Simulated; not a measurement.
# GaH4OCl at 2 levels of theory: results, times and hardware

GaH4OCl has 7 atoms, and is taken here as neutral and with spin multiplicity 1. A geometry optimisation at the B3LYP-D4/def2-SVPD level (120 basis functions) finished in 13 s, on 4 threads of an AMD EPYC 9R45 (Zen 5). Every run below took under a minute.

Neighbour distances at the start: Ga–Cl 2.23 Å, Ga–H 1.55 Å, O–H 0.97 to 0.99 Å. No bond of normal length joins GaH2Cl and H2O, which come within 2.57 Å. Geometry optimisation, computed with an electronic-structure code. Settings: def2-SVPD (120 functions). B3LYP-D4 took 13 s on 4 threads of an AMD EPYC 9R45 (Zen 5). Result: energy −2462.38668 hartree, dipole 3.87 D.

Neighbour distances at the start: Ga–Cl 2.23 Å, Ga–H 1.57 Å, O–H 0.98 to 0.99 Å. No bond of normal length joins GaH2Cl and H2O, which come within 2.57 Å. Geometry optimisation, run with an electronic-structure code. Settings: def2-SVP (84 functions). PBE-D4 took 5.0 s on 2 threads of an Intel Xeon Platinum 8559C (Emerald Rapids). Result: energy −2461.72517 hartree, dipole 3.33 D.

The B3LYP-D4/def2-SVPD run was launched with `dft run input.yaml --threads 4 --pin off --max-ram 5120MiB --backend cpu --events-out ev --progress --plain --runs-dir out`.

Times are wall-clock times, each measured once on a shared host, where other jobs can slow it. The program was a development build of December 2026, and later builds may differ in speed. Unless noted, its times include a search for a lower state from other starts. Results belong to these settings; their convergence is not shown here.
